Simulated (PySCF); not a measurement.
# C5H6O at 2 levels of theory: results, times and hardware

C5H6O (SMILES O=CC1C2CC12) has 12 atoms, and is taken here as neutral and with spin multiplicity 1. A TDDFT calculation at the PBE0/def2-SVPD level (171 basis functions) needed 20 s in PySCF, on 1 thread of an AMD EPYC 7R43 (Zen 3).

Neighbour distances: C–O 1.20 Å, C–C 1.47 to 1.50 Å, C–H 1.09 to 1.12 Å. TDDFT calculation with polarisability, run with PySCF 2.14.0 (with in-house routines). Settings: def2-SVPD (171 functions); density fitting. PBE0 (6 singlets) took 20 s on 1 thread of an AMD EPYC 7R43 (Zen 3). Result: lowest singlet excitation 4.10 eV, HOMO–LUMO gap 6.22 eV.

The geometry is the same as above. Single point, run with PySCF 2.14.0 (with in-house routines). Settings: def2-TZVP (222 functions); density fitting; continuum solvent, diethylether. M06-2X took 25 s on 1 thread of an AMD EPYC 7R43 (Zen 3). Result: energy −269.26755 hartree, HOMO–LUMO gap 8.60 eV, dipole 4.47 D.

Times are wall-clock times, each measured once on a host shared with other jobs, which makes it rough. The results hold for the settings shown, and need not be converged.
